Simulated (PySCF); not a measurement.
# The cost of calculations on C8H7F3S2Si

C8H7F3S2Si (SMILES Cc1csc2sc(C(F)(F)F)c([SiH3])c12) has 21 atoms, and is taken here as neutral and with spin multiplicity 1. A run at the B3LYP/def2-SVP level (243 basis functions) took 41 s in PySCF, on 1 thread of an Arm Neoverse V1.

Neighbour distances include: C–S 1.72 to 1.75 Å, Si–C 1.89 Å, C–F 1.34 to 1.35 Å, C–C 1.36 to 1.49 Å. NMR calculation, computed with PySCF 2.14.0 (with in-house routines). Settings: 6-31G* (222 functions); density fitting. ωB97X-D took 2.1 min on 1 thread of an Arm Neoverse V1. Result: mean C shielding 78.1 ppm, mean H shielding 28.29 ppm, HOMO–LUMO gap 8.95 eV.

The geometry is the same as above. Single point, computed with PySCF 2.14.0 (with in-house routines). Settings: def2-SVP (243 functions); density fitting. B3LYP took 41 s on 1 thread of an Arm Neoverse V1. Result: energy −1693.71093 hartree, HOMO–LUMO gap 5.14 eV, dipole 3.10 D.

Times are wall-clock times, each measured once on a host shared with other jobs, which makes it rough. Results belong to these settings; their convergence is not shown here.
